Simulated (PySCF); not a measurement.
Timings for C6H7AlF: ωB97X and PBE0

C6H7AlF (SMILES [F][AlH2-][c]1ccccc1) has 15 atoms, and is taken here with a charge of −1 and with spin multiplicity 1. An NMR calculation at the PBE0/pcSseg-1 level (178 basis functions) finished in 18 s in PySCF, on 1 thread of an Arm Neoverse V1. Every run below took under a minute.

Neighbour distances include: Al–F 1.75 Å, Al–C 2.03 Å, C–C 1.40 to 1.41 Å, Al–H 1.64 Å. NMR calculation, computed with PySCF 2.14.0 (with in-house routines). Settings: pcSseg-1 (178 functions); density fitting. PBE0 took 18 s on 1 thread of an Arm Neoverse V1. Result: mean C shielding 43.5 ppm, mean H shielding 24.83 ppm, HOMO–LUMO gap 6.15 eV.

The geometry is the same as above. Single point, computed with PySCF 2.14.0 (with in-house routines). Settings: ma-def2-SVP (183 functions); density fitting. ωB97X-D3(BJ) took 10 s on 1 thread of an Arm Neoverse V1. Result: energy −575.09684 hartree, HOMO–LUMO gap 9.24 eV.

Each time is the wall time of a single run on a shared host, where other jobs can slow it. The results hold for the settings shown, and need not be converged.
